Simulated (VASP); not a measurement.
# What LDA and r²SCAN cost for VF3

The system is a crystal of composition VF3. A relaxation of cell and atoms at the r²SCAN level (8 atoms, 4×4×4 k mesh) finished in 1.7 h in VASP, with 1 MPI rank on an Intel Xeon.

Starting cell: 8 atoms, space group R-3c, edges of 5.331 Å, angles of 57.4°, 12.58 Å³ per atom. Relaxations of cell and atoms, run with VASP 6.6.1. Further output: populations. Settings: plane waves to 600 eV with PAW (F, V_sv); a 4×4×4 k mesh; spin-polarised. Each run used 1 MPI rank on an Intel Xeon.

| Method | Relaxed volume (Å³/atom) | Gap (eV) | Net moment (μB) | Wall time |
| --- | --- | --- | --- | --- |
| LDA | 11.35 | none | 4.00 | 27 min |
| r²SCAN | 12.18 | 0.11 | 4.00 | 1.7 h |

No ratio is drawn from the two times, because of possibly different numbers of steps. The cell relaxes to 12.18 Å³ per atom with r²SCAN, against 11.35 with LDA. The time of r²SCAN includes a first step with PBE, which took 2.3 min.

Each step of the r²SCAN run was launched with `mpirun -np 1 vasp_std > vasp.out`.

Each time is the wall time of a single run on a shared host, where other jobs can slow it. Gaps are read on the k mesh, which can miss the band edges. Results belong to these settings; their convergence is not shown here.
